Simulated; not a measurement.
# The cost of calculations on GaAlAs2

The system is a crystal of composition GaAlAs2. A run at the HSE06 level (4 atoms, 4×4×4 k mesh) finished in 30 s, on 4 threads of an Arm Neoverse N1.

Cell: 4 atoms, space group R-3m, edges of 6.595 Å, angles of 32.7°, 18.65 Å³ per atom. Single points with forces and stress, run with an electronic-structure code. Settings: no spin polarisation.

| Method | Basis | k mesh | Gap (eV) | Pressure (GPa) | Largest force (eV/Å) | Wall time | Hardware | Notes |
| --- | --- | --- | --- | --- | --- | --- | --- | --- |
| PBE | PAW, 420 eV | 8×8×8 | none | 2.4 | 0.070 | 5.6 s | 2 threads, Arm Neoverse V2 | also bands on a path and fields on a grid |
| r²SCAN | PAW, 500 eV | 6×6×6 | none | 0.1 | 0.034 | 6.5 s | 4 threads, Arm Neoverse N1 | also fields on a grid |
| HSE06 | PAW, 420 eV | 4×4×4 | none | −0.2 | 0.297 | 30 s | 4 threads, Arm Neoverse N1 |  |

No ratio to PBE is drawn for r²SCAN or HSE06, since the runs differ in hardware and settings.

Starting cell: 4 atoms, space group R-3m, edges of 7.491 Å, angles of 30.2°, 23.57 Å³ per atom. Relaxation of cell and atoms, run with an electronic-structure code. Settings: plane waves to 500 eV with PAW; an 8×8×8 k mesh; no spin polarisation. r²SCAN+rVV10 took 59 s on 2 threads of an AMD EPYC 7R13 (Zen 3). Result: relaxed volume 23.95 Å³/atom, no gap.

The HSE06 run was launched with `dft run input.yaml --threads 4 --pin off --max-ram 3686MiB --backend cpu --events-out ev --progress --plain --runs-dir out`.

Each time is the wall time of a single run on a shared host, where other jobs can slow it. The times of the program are those of a development build of December 2026. The 4×4×4 mesh is coarse, and a denser one would cost more. The results hold for the settings shown, and need not be converged.
